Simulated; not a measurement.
# How long does CCSD(T) take for Mg2SiH4?

Mg2SiH4 has 7 atoms, and is taken here as neutral and with spin multiplicity 1. A run at the CCSD(T)/def2-TZVPP level (162 basis functions) needed 14 s, on 2 threads of an Intel Xeon 6975P-C (Granite Rapids). Every run below took under a minute.

Neighbour distances: Mg–Si 2.59 Å, Si–H 1.50 Å, Mg–H 1.71 Å. No bond of normal length joins MgSiH4 and Mg, which come within 3.51 Å. Single points, computed with an electronic-structure code. Settings: def2-TZVPP (162 functions). Hardware for each run: 2 threads of an Intel Xeon 6975P-C (Granite Rapids).

| Method | Energy (hartree) | Correlation energy (hartree) | HOMO–LUMO gap (eV) | Wall time | Notes |
| --- | --- | --- | --- | --- | --- |
| PBE-D4 | −691.61462 | – | – | 1.1 s |  |
| r²SCAN-D4 | −691.92560 | – | – | 1.7 s |  |
| B3LYP-D4 | −692.10153 | – | – | 1.4 s |  |
| PBE0-D4 | −691.68312 | – | 3.93 | 1.4 s |  |
| ωB97M-V | −691.95852 | – | – | 4.6 s |  |
| CCSD(T) | −691.04636 | −0.59470 | – | 14 s | 7 frozen orbitals |

At the same numerical settings on the same kind of machine, r²SCAN-D4 took about 1.5 times as long as PBE-D4, ωB97M-V about 4.1 times and CCSD(T) about 12 times.

The CCSD(T) run was launched with `dft run in.yaml --threads 2 --pin off --events-out ev --progress --plain --max-ram 4352MiB`.

Each time is the wall time of a single run on a host shared with other jobs, which makes it rough. The times of the program are those of a development build of December 2026. Unless noted, its times include a search for a lower state from other starts. Results belong to these settings; their convergence is not shown here.
